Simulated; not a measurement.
# How long does CCSD(T) take for BHSeO?

BHSeO has 4 atoms, and is taken here as neutral and with spin multiplicity 1. A run at the CCSD(T)/def2-TZVPP level (124 basis functions) needed 16 s, on 2 threads of an Arm Neoverse V1. Every run below took under a minute.

Neighbour distances: B–Se 1.90 Å, B–O 1.20 Å, Se–H 1.47 Å. Single points, run with an electronic-structure code. Settings: def2-TZVPP (124 functions). Hardware for each run: 2 threads of an Arm Neoverse V1.
- PBE-D4: 1.4 s; energy −2501.85701 hartree
- r²SCAN-D4: 3.0 s; energy −2502.26690 hartree
- B3LYP-D4: 2.5 s; energy −2502.37626 hartree
- PBE0-D4: 2.2 s; energy −2501.93167 hartree, HOMO–LUMO gap 7.16 eV
- ωB97M-V: 6.5 s; energy −2502.16780 hartree
- CCSD(T) (11 frozen orbitals): 16 s; energy −2500.70403 hartree, correlation energy −0.62705 hartree

On like hardware and at like settings, r²SCAN-D4 took about 2.2 times as long as PBE-D4, ωB97M-V about 4.8 times and CCSD(T) about 12 times.

The CCSD(T) run was launched with `dft run in.yaml --threads 2 --pin off --events-out ev --progress --plain --max-ram 4352MiB`.

Each time is the wall time of a single run on a host shared with other jobs, which makes it rough. The times of the program are those of a development build of December 2026. Unless noted, its times include a search for a lower state from other starts. Results belong to these settings; their convergence is not shown here.
